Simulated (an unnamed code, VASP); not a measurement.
# The cost of calculations on Mg3BiSb

The system is a crystal of composition Mg3BiSb. A relaxation of cell and atoms at the r²SCAN+rVV10 level (10 atoms, 6×6×6 k mesh) finished in 79 s in the unnamed code, on 4 threads of an Arm Neoverse V2.

Starting cell: 10 atoms, space group P6_3/mmc, edges of 7.039, 7.039 and 6.132 Å, angles of 90°, 90° and 120°, 26.31 Å³ per atom. Relaxation of cell and atoms, computed with the unnamed code. Settings: plane waves to 500 eV with PAW; a 6×6×6 k mesh; no spin polarisation. r²SCAN+rVV10 took 79 s on 4 threads of an Arm Neoverse V2. Result: relaxed volume 26.43 Å³/atom, no gap.

The cell is the same as at the start above. Single point with forces and stress, run with VASP 6.6.1. Settings: plane waves to 600 eV with PAW (Bi_d, Mg, Sb); a 6×6×4 k mesh; no spin polarisation; PBEsol. Result: no gap, pressure 0.0 GPa, largest force 0.022 eV/Å.

The r²SCAN+rVV10 run was launched with `dft run input.yaml --threads 4 --pin off --max-ram 4608MiB --backend cpu --events-out ev --progress --plain --runs-dir out`.

Times are wall-clock times, each measured once on a shared host, where other jobs can slow it. The times of the unnamed code are those of a development build of December 2026. Results belong to these settings; their convergence is not shown here.
